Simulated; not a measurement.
# The cost of calculations on Hf2Se4

Hf2Se4 has 6 atoms, and is taken here as neutral and with spin multiplicity 5, which need not be its ground state. A run at the MP2/def2-TZVP level (272 basis functions) needed 43 s, on 4 threads of an Arm Neoverse V2, building on an earlier run.

Neighbour distances: Hf–Hf 2.86 Å, Hf–Se 2.46 to 2.61 Å. Single points, computed with an electronic-structure code. Settings: def2-TZVP (272 functions); unrestricted; no search from other starts; core potential; started from an earlier run. Each one ran with 4 threads of an Arm Neoverse V2.
- PBE-D4: 15 s; energy −9701.05720 hartree
- r²SCAN-D4: 43 s; energy −9702.43888 hartree
- PBE0-D4: 72 s; energy −9701.26906 hartree
- PBE-QIDH (36 frozen orbitals): 78 s; energy −9699.78811 hartree
- MP2 (36 frozen orbitals): 43 s; energy −9696.08323 hartree, correlation energy −1.56537 hartree

No ratio to PBE-D4 is drawn for the higher levels, because of a start from an earlier run.

The MP2 run was launched with `dft run in.yaml --threads 4 --pin off --events-out ev --progress --plain --max-ram 4787MiB`.

Each time is the wall time of a single run on a host shared with other jobs, which makes it rough. The times of the program are those of a development build of December 2026. Results belong to these settings; their convergence is not shown here.
